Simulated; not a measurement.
What HF and r²SCAN cost for AlSiNH4F

AlSiNH4F (SMILES [F][AlH][N][SiH3]) has 8 atoms, and is taken here as neutral and with spin multiplicity 2. A run at the r²SCAN-D4/def2-SVP level (84 basis functions) needed 5.4 s, on 2 threads of an AMD EPYC 7R43 (Zen 3). Every run below took under ten seconds.

Neighbour distances include: Al–F 1.65 Å, Si–N 1.69 Å, Al–N 1.78 Å, Si–H 1.47 Å. Single points, run with an electronic-structure code. Settings: unrestricted. Hardware for each run: 2 threads of an AMD EPYC 7R43 (Zen 3).

Method     Basis                    Energy (hartree)  Wall time  Notes
r²SCAN-D4  def2-SVP (84 functions)  −688.54458        5.4 s      no search from other starts
HF         STO-3G (32 functions)    −678.76180        0.63 s

No cost ratio is given, since the runs differ in settings.

The r²SCAN-D4/def2-SVP run was launched with:
    dft run input.yaml --threads 2 --pin off --max-ram 4350MiB --events-out events.jsonl --progress --plain --runs-dir runs

Times are wall-clock times, each measured once on a host shared with other jobs, which makes it rough. The program was a development build of December 2026, and later builds may differ in speed. Unless noted, its times include a search for a lower state from other starts. The results hold for the settings shown, and need not be converged.
